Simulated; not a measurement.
# C2H4Al at 2 levels of theory: results, times and hardware

C2H4Al has 7 atoms, and is taken here with a charge of −1 and with spin multiplicity 1. A run at the r²SCAN-D4/def2-SVPD level (96 basis functions) took 1.8 s, on 1 thread of an Arm Neoverse V2. Every run below took under ten seconds.

Neighbour distances: C–C 1.20 Å, C–H 1.05 to 1.06 Å. No bond of normal length joins C2H2, Al, H and H, which come within 2.07 Å. Single points, run with an electronic-structure code. Each one ran with 1 thread of an Arm Neoverse V2.

| Method | Basis | Energy (hartree) | Wall time | Notes |
| --- | --- | --- | --- | --- |
| r²SCAN-D4 | def2-SVPD (96 functions) | −320.67919 | 1.8 s | no search from other starts |
| HF | STO-3G (23 functions) | −315.60864 | 0.08 s |  |

No cost ratio is given, since the runs differ in settings.

The r²SCAN-D4/def2-SVPD run was launched with `dft run input.yaml --threads 1 --pin off --max-ram 2610MiB --events-out events.jsonl --progress --plain --runs-dir runs`.

Times are wall-clock times, each measured once on a host shared with other jobs, which makes it rough. The program was a development build of December 2026, and later builds may differ in speed. Unless noted, its times include a search for a lower state from other starts. The results hold for the settings shown, and need not be converged.
